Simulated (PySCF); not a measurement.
What mPW1PW91 and PBE0 cost for C6H8N2OSi

C6H8N2OSi (SMILES C#C[SiH2]n1cncc1OC) has 18 atoms, and is taken here as neutral and with spin multiplicity 1. An NMR calculation at the PBE0/pcSseg-1 level (217 basis functions) finished in 72 s in PySCF, on 1 thread of an Intel Xeon at 2.7 GHz. Every run below took under five minutes.

Neighbour distances include: Si–N 1.78 Å, Si–C 1.83 Å, C–O 1.34 to 1.40 Å, C–N 1.30 to 1.39 Å. NMR calculations, computed with PySCF 2.14.0 (with in-house routines). Settings: pcSseg-1 (217 functions); density fitting. Each run used 1 thread of an Intel Xeon at 2.7 GHz.

Method    Mean C shielding (ppm)  Mean H shielding (ppm)  HOMO–LUMO gap (eV)  Wall time  Notes
PBE0      76.0                    26.40                   5.66                72 s       continuum solvent, tetrahydrofuran
mPW1PW91  75.9                    26.64                   5.41                66 s

No ratio is drawn from the two times, since the runs differ in settings.

Each time is the wall time of a single run on a host shared with other jobs, which makes it rough. Results belong to these settings; their convergence is not shown here.
